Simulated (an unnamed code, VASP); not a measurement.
# PbSn2Se3: results and run times by method

The system is a crystal of composition PbSn2Se3. A relaxation of cell and atoms at the r²SCAN+rVV10 level (6 atoms, 6×6×2 k mesh) took 24 min in VASP, with 1 MPI rank on an Intel Xeon.

Starting cell: 6 atoms, space group P-3m1, edges of 4.229, 4.229 and 10.402 Å, angles of 90°, 90° and 120°, 26.86 Å³ per atom. Relaxation of cell and atoms, computed with VASP 6.6.1. Settings: plane waves to 550 eV with PAW (Pb_d, Se, Sn_d); a 6×6×2 k mesh; no spin polarisation. r²SCAN+rVV10 took 24 min with 1 MPI rank on an Intel Xeon. Result: relaxed volume 27.44 Å³/atom, gap 0.19 eV.

The time of r²SCAN+rVV10 includes a first relaxation with PBE, which took 6.5 min.

Starting cell: 6 atoms, space group P1, edges of 4.259, 4.190 and 10.354 Å, angles of 88.8°, 89.9° and 120°, 26.67 Å³ per atom. Relaxation of cell and atoms, run with the unnamed code. Settings: plane waves to 420 eV with PAW; a 6×6×2 k mesh; no spin polarisation; PBEsol. Result: relaxed volume 26.86 Å³/atom, gap 0.48 eV.

Each step of the r²SCAN+rVV10 run was launched with `mpirun -np 1 vasp_std > vasp.out`.

Each time is the wall time of a single run on a host shared with other jobs, which makes it rough. Gaps are read on the k mesh, which can miss the band edges. The results hold for the settings shown, and need not be converged.
